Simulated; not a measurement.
What PBE and B3LYP cost for Cu2Te2

Cu2Te2 has 4 atoms, and is taken here as neutral and with spin multiplicity 3, which need not be its ground state. A run at the B3LYP-D4/def2-TZVP level (190 basis functions) finished in 6.5 s, on 4 threads of an Intel Xeon Platinum 8581C (Emerald Rapids), building on an earlier run. Every run below took under a minute.

Neighbour distances: Cu–Te 2.47 Å, Cu–Cu 2.56 Å. Single points, computed with an electronic-structure code. Settings: def2-TZVP (190 functions); unrestricted; no search from other starts; core potential; started from an earlier run. Each run used 4 threads of an Intel Xeon Platinum 8581C (Emerald Rapids).

Method     Energy (hartree)  Wall time
PBE-D4     −3816.74546       3.2 s
r²SCAN-D4  −3817.41766       6.5 s
B3LYP-D4   −3817.49748       6.5 s
BHLYP-D4   −3816.97213       33 s
PBE0-D4    −3816.75208       9.5 s

No ratio to PBE-D4 is drawn for the higher levels, because of a start from an earlier run.

The B3LYP-D4 run was launched with:
    dft run in.yaml --threads 4 --pin off --events-out ev --progress --plain --max-ram 4787MiB

Times are wall-clock times, each measured once on a shared host, where other jobs can slow it. The program was a development build of December 2026, and later builds may differ in speed. Results belong to these settings; their convergence is not shown here.
